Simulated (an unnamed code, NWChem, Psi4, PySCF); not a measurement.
# The cost of calculations on GeF2

GeF2 (SMILES [F][Ge][F]) has 3 atoms, and is taken here as neutral and with spin multiplicity 3, which need not be its ground state. A run at the CCSD(T)/def2-TZVPP level (110 basis functions) took 51 s in the unnamed code, on 1 thread of an Intel Xeon 6975P-C (Granite Rapids).

Neighbour distances: Ge–F 1.74 Å. Single points, computed with the unnamed code. Settings: unrestricted.

| Method | Basis | Energy (hartree) | Correlation energy (hartree) | Wall time | Hardware | Notes |
| --- | --- | --- | --- | --- | --- | --- |
| PBE | def2-TZVPP (110 functions) | −2276.23060 | – | 5.1 s | 1 thread, Intel Xeon 6975P-C (Granite Rapids) |  |
| SVWN5 | def2-TZVPP (110 functions) | −2272.32098 | – | 2.9 s | 1 thread, Intel Xeon 6975P-C (Granite Rapids) |  |
| r²SCAN | def2-TZVPP (110 functions) | −2276.64202 | – | 9.6 s | 1 thread, Intel Xeon 6975P-C (Granite Rapids) |  |
| HF | def2-TZVPP (110 functions) | −2274.31145 | – | 5.1 s | 1 thread, Intel Xeon 6975P-C (Granite Rapids) |  |
| B3LYP | def2-TZVPP (110 functions) | −2276.77094 | – | 8.1 s | 1 thread, Intel Xeon 6975P-C (Granite Rapids) |  |
| HSE06 | def2-TZVPP (110 functions) | −2276.26935 | – | 8.1 s | 1 thread, Intel Xeon 6975P-C (Granite Rapids) |  |
| ωB97M-V | def2-TZVPP (110 functions) | −2276.56583 | – | 38 s | 1 thread, Intel Xeon 6975P-C (Granite Rapids) |  |
| B2PLYP | def2-TZVPP (110 functions) | −2276.25739 | – | 9.6 s | 1 thread, Intel Xeon 6975P-C (Granite Rapids) | 11 frozen orbitals |
| MP2 | def2-TZVPP (110 functions) | −2275.01219 | −0.70074 | 5.1 s | 1 thread, Intel Xeon 6975P-C (Granite Rapids) | 11 frozen orbitals |
| RPA@PBE | def2-TZVPP (110 functions) | −2275.30738 | −1.06344 | 11 s | 1 thread, Intel Xeon 6975P-C (Granite Rapids) | 11 frozen orbitals |
| CCSD(T) | def2-TZVPP (110 functions) | −2275.03074 | −0.71929 | 51 s | 1 thread, Intel Xeon 6975P-C (Granite Rapids) | 11 frozen orbitals |
| CCSDT | STO-3G (28 functions) | −2247.81310 | −0.08017 | 1.8 s | 1 thread, Arm Neoverse V1 | 11 frozen orbitals |
| CCSDT(Q) | STO-3G (28 functions) | −2247.81351 | −0.08059 | 2.9 s | 1 thread, Arm Neoverse V1 | 11 frozen orbitals |
| full CI | STO-3G (28 functions) | −2247.81327 | – | 1.3 s | 1 thread, Arm Neoverse V1 | 11 frozen orbitals |

No ratio to PBE/def2-TZVPP is drawn for the higher levels, because of different hardware or settings or searches for a lower state. MP2/def2-TZVPP gives 97 % of the correlation energy of CCSD(T)/def2-TZVPP.

The geometry is the same as above. Single points, run with Psi4 1.11. Settings: def2-TZVPP (110 functions); unrestricted.

| Method | Energy (hartree) | Correlation energy (hartree) | Dipole (D) | Notes |
| --- | --- | --- | --- | --- |
| PBE | −2276.23060 | – | 2.23 | also forces |
| r²SCAN | −2276.64185 | – | 2.48 | also forces |
| HF | −2274.31145 | – | 3.39 | also forces |
| ωB97M-V | −2276.56582 | – | 2.68 |  |
| DSD-PBEP86 | −2275.66491 | – | – | 11 frozen orbitals; density fitting for correlation |
| MP2 | −2275.01219 | −0.70074 | – | 11 frozen orbitals |
| MP3 | −2274.99350 | −0.68205 | – | 11 frozen orbitals |

No ratio to PBE is drawn for the higher levels, since the runs differ in hardware or settings.

The geometry is the same as above. Single points, computed with NWChem 7.3.0. Settings: def2-TZVPP (110 functions); unrestricted.

| Method | Energy (hartree) | Correlation energy (hartree) | Dipole (D) | Notes |
| --- | --- | --- | --- | --- |
| PBE | −2276.23060 | – | 2.23 |  |
| r²SCAN | −2276.64201 | – | 2.48 |  |
| HF | −2274.31145 | – | – |  |
| CAM-B3LYP | −2276.80384 | – | 2.70 |  |
| B2PLYP | −2276.25739 | – | – | 11 frozen orbitals |
| MP2 | −2275.01219 | −0.70074 | – | 11 frozen orbitals |

The geometry is the same as above. Single points, computed with PySCF 2.14.0. Settings: def2-TZVPP (110 functions); unrestricted. Each one ran with 1 thread of an Arm Neoverse V1.

| Method | Energy (hartree) | Dipole (D) | Notes |
| --- | --- | --- | --- |
| PBE | −2276.23060 | 2.23 |  |
| r²SCAN | −2276.64202 | 2.48 |  |
| PBE0 | −2276.27602 | 2.61 |  |
| B2PLYP | −2276.25739 | – | 11 frozen orbitals |

The CCSD(T)/def2-TZVPP run was launched with `dft run run.yaml --threads 1 --pin off --max-ram 3480MiB --events-out events.jsonl --progress --plain --runs-dir runs`.

Times are wall-clock times, each measured once on a shared host, where other jobs can slow it. The unnamed code was a development build of December 2026, and later builds may differ in speed. Unless noted, its times include a search for a lower state from other starts. The results hold for the settings shown, and need not be converged.
